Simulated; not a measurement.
SbNS2Cl6: results and run times by method

The system is a crystal of composition SbNS2Cl6. A run at the r²SCAN level (10 atoms, 6×6×6 k mesh) needed 43 s, on 2 threads of an Intel Xeon Platinum 8175M (Skylake).

Cell: 10 atoms, space group Immm, edges of 6.974 Å, angles of 119.8°, 111.2° and 98.1°, 25.18 Å³ per atom. Single points with forces, stress and bands on a path, run with an electronic-structure code. Settings: a 6×6×6 k mesh; no spin polarisation. Hardware for each run: 2 threads of an Intel Xeon Platinum 8175M (Skylake).

Method  Basis        Gap (eV)  Pressure (GPa)  Largest force (eV/Å)  Wall time
PBE     PAW, 420 eV  1.46      2.7             0.614                 20 s
r²SCAN  PAW, 500 eV  1.83      0.7             0.066                 43 s

No cost ratio is given, since the runs differ in settings.

The r²SCAN run was launched with:
    dft run input.yaml --threads 2 --pin off --max-ram 3686MiB --backend cpu --events-out ev --progress --plain --runs-dir out

Each time is the wall time of a single run on a shared host, where other jobs can slow it. The times of the program are those of a development build of December 2026. Gaps are read on the k mesh, which can miss the band edges. Results belong to these settings; their convergence is not shown here.
